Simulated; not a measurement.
# Al4Sb3 at 3 levels of theory: results, times and hardware

Al4Sb3 has 7 atoms, and is taken here with a charge of −1 and with spin multiplicity 3, which need not be its ground state. A run at the PBE0-D4/def2-TZVP level (298 basis functions) finished in 56 s, on 4 threads of an Arm Neoverse V1. Every run below took under a minute.

Neighbour distances: Al–Sb 2.57 Å, Al–Al 2.78 Å. No bond of normal length joins Al3Sb3 and Al, which come within 3.22 Å. Single points, run with an electronic-structure code. Settings: def2-TZVP (298 functions); unrestricted; no search from other starts; core potential. Each run used 4 threads of an Arm Neoverse V1.

| Method | Energy (hartree) | Wall time | Notes |
| --- | --- | --- | --- |
| PBE-D4 | −1690.22799 | 13 s | started from an earlier run |
| r²SCAN-D4 | −1690.92369 | 37 s | started from an earlier run |
| PBE0-D4 | −1690.33146 | 56 s |  |

No ratio to PBE-D4 is drawn for r²SCAN-D4 or PBE0-D4, because of different settings or a start from an earlier run. The highest filled level lies above zero in at least one run, where the extra charge is then held only by the finite basis.

The PBE0-D4 run was launched with `dft run in.yaml --threads 4 --pin off --events-out ev --progress --plain --max-ram 6963MiB`.

Each time is the wall time of a single run on a host shared with other jobs, which makes it rough. The times of the program are those of a development build of December 2026. Results belong to these settings; their convergence is not shown here.
